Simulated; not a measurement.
What PBE and CCSD(T) cost for Nb3S4

Nb3S4 has 7 atoms, and is taken here with a charge of +1 and with spin multiplicity 1. A run at the CCSD(T)/def2-SVP level (165 basis functions) needed 3.9 min, on 4 threads of an Arm Neoverse V2, building on an earlier run. Every run below took under five minutes.

Neighbour distances: Nb–Nb 2.60 to 3.03 Å, Nb–S 2.16 to 2.58 Å. Single points, run with an electronic-structure code. Settings: no search from other starts. Each one ran with 4 threads of an Arm Neoverse V2.

Method      Basis                      Energy (hartree)  Correlation energy (hartree)  HOMO–LUMO gap (eV)  Wall time  Notes
PBE-D4      def2-TZVP (268 functions)  −1763.22049       –                             0.72                8.0 s      core potential; started from an earlier run; also forces
r²SCAN-D4   def2-TZVP (268 functions)  −1763.77726       –                             0.92                18 s       core potential; started from an earlier run
HF          STO-3G (117 functions)     −12720.95762      –                             8.23                4.6 s
PBE0-D4     def2-TZVP (268 functions)  −1763.18960       –                             2.27                17 s       core potential; started from an earlier run
r²SCANh-D4  def2-TZVP (268 functions)  −1763.69702       –                             1.51                22 s       core potential; started from an earlier run
ωB97X-V     def2-TZVP (268 functions)  −1763.34255       –                             6.19                33 s       core potential; started from an earlier run
PBE-QIDH    def2-TZVP (268 functions)  −1762.61927       –                             –                   25 s       20 frozen orbitals; core potential; started from an earlier run
MP2         def2-TZVP (268 functions)  −1761.15271       −1.96539                      –                   19 s       20 frozen orbitals; core potential; started from an earlier run
CCSD(T)     def2-SVP (165 functions)   −1760.19623       −1.60980                      –                   3.9 min    20 frozen orbitals; core potential; started from an earlier run

No ratio to PBE-D4/def2-TZVP is drawn for the higher levels, since the runs differ in settings. The T1 diagnostic reaches 0.061, so coupled cluster is less dependable here than usual.

The CCSD(T)/def2-SVP run was launched with:
    dft run in.yaml --threads 4 --pin off --events-out ev --progress --plain --max-ram 4787MiB

Times are wall-clock times, each measured once on a host shared with other jobs, which makes it rough. The program was a development build of December 2026, and later builds may differ in speed. The results hold for the settings shown, and need not be converged.
